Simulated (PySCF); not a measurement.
How long does PBE0 take for C5H7F3O?

C5H7F3O (SMILES C=CC(F)(OC)C(F)F) has 16 atoms, and is taken here as neutral and with spin multiplicity 1. An NMR calculation at the PBE0/pcSseg-1 level (188 basis functions) finished in 22 s in PySCF, on 1 thread of an Arm Neoverse V2. Every run below took under a minute.

Neighbour distances: C–F 1.34 to 1.40 Å, C–O 1.37 to 1.42 Å, C–C 1.32 to 1.55 Å, C–H 1.08 to 1.10 Å. NMR calculations, computed with PySCF 2.14.0 (with in-house routines). Settings: density fitting. Each run used 1 thread of an Arm Neoverse V2.

Method  Basis                      Mean C shielding (ppm)  Mean H shielding (ppm)  HOMO–LUMO gap (eV)  Wall time  Notes
BLYP    pcSseg-1 (188 functions)   62.8                    26.72                   5.41                30 s
OPBE    6-31++G** (204 functions)  93.1                    26.66                   5.38                41 s       also field gradients
PBE0    pcSseg-1 (188 functions)   74.0                    26.64                   7.94                22 s       also field gradients

No ratio to BLYP/pcSseg-1 is drawn for PBE0/pcSseg-1, since the runs differ in settings.

Each time is the wall time of a single run on a shared host, where other jobs can slow it. Results belong to these settings; their convergence is not shown here.
